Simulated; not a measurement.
# How long does CCSDT(Q) take for RuH?

RuH has 2 atoms, and is taken here with a charge of +1 and with spin multiplicity 7, which need not be its ground state. A run at the CCSDT(Q)/def2-TZVPP level (70 basis functions) finished in 14 s, on one NVIDIA H100 GPU and 2 threads of an AMD EPYC 7R13 (Zen 3).

Neighbour distances: Ru–H 1.75 Å. Single points, computed with an electronic-structure code. Settings: unrestricted; core potential.

| Method | Basis | Energy (hartree) | Correlation energy (hartree) | Wall time | Hardware | Notes |
| --- | --- | --- | --- | --- | --- | --- |
| BLYP | def2-QZVPP (118 functions) | −94.94273 | – | 5.5 s | 1 × NVIDIA H100 + 2 threads, AMD EPYC 7R13 (Zen 3) |  |
| PBE | def2-QZVPP (118 functions) | −94.99193 | – | 6.0 s | 1 × NVIDIA H100 + 2 threads, AMD EPYC 7R13 (Zen 3) |  |
| B97M-V | def2-QZVPP (118 functions) | −94.99422 | – | 3.1 s | 1 × NVIDIA H100 + 2 threads, AMD EPYC 7R13 (Zen 3) |  |
| r²SCAN | def2-QZVPP (118 functions) | −95.03597 | – | 2.2 s | 1 × NVIDIA H100 + 2 threads, AMD EPYC 7R13 (Zen 3) |  |
| HF | def2-QZVPP (118 functions) | −94.34879 | – | 3.5 s | 1 thread, AMD EPYC 7R13 (Zen 3) |  |
| B3LYP | def2-QZVPP (118 functions) | −95.01030 | – | 3.0 s | 1 × NVIDIA H100 + 2 threads, AMD EPYC 7R13 (Zen 3) |  |
| PBE0 | def2-QZVPP (118 functions) | −94.97587 | – | 1.9 s | 1 × NVIDIA H100 + 2 threads, AMD EPYC 7R13 (Zen 3) |  |
| ωB97M-V | def2-QZVPP (118 functions) | −94.88600 | – | 5.5 s | 1 × NVIDIA H100 + 2 threads, AMD EPYC 7R13 (Zen 3) |  |
| B2PLYP | def2-QZVPP (118 functions) | −94.79860 | – | 3.2 s | 1 × NVIDIA H100 + 2 threads, AMD EPYC 7R13 (Zen 3) | 4 frozen orbitals |
| RPA@PBE | def2-TZVPP (70 functions) | −94.60431 | −0.26984 | 8.0 s | 1 thread, AMD EPYC 7R13 (Zen 3) | 4 frozen orbitals |
| CCSD(T) | def2-QZVPP (118 functions) | −94.51501 | −0.16622 | 8.5 s | 1 × NVIDIA H100 + 2 threads, AMD EPYC 7R13 (Zen 3) | 4 frozen orbitals |
| CCSDT(Q) | def2-TZVPP (70 functions) | −94.50287 | −0.15680 | 14 s | 1 × NVIDIA H100 + 2 threads, AMD EPYC 7R13 (Zen 3) | 4 frozen orbitals |

No ratio to PBE/def2-QZVPP is drawn for the higher levels, because of different hardware or settings or searches for a lower state.

The CCSDT(Q)/def2-TZVPP run was launched with `dft run in.yaml --threads 2 --pin off --events-out ev --progress --plain --max-ram 24576MiB --backend cuda --devices 0, --max-vram 18GiB`.

Times are wall-clock times, each measured once on a shared host, where other jobs can slow it. Other jobs may have used the GPU too. The program was a development build of December 2026, and later builds may differ in speed. Unless noted, its times include a search for a lower state from other starts. The results hold for the settings shown, and need not be converged.
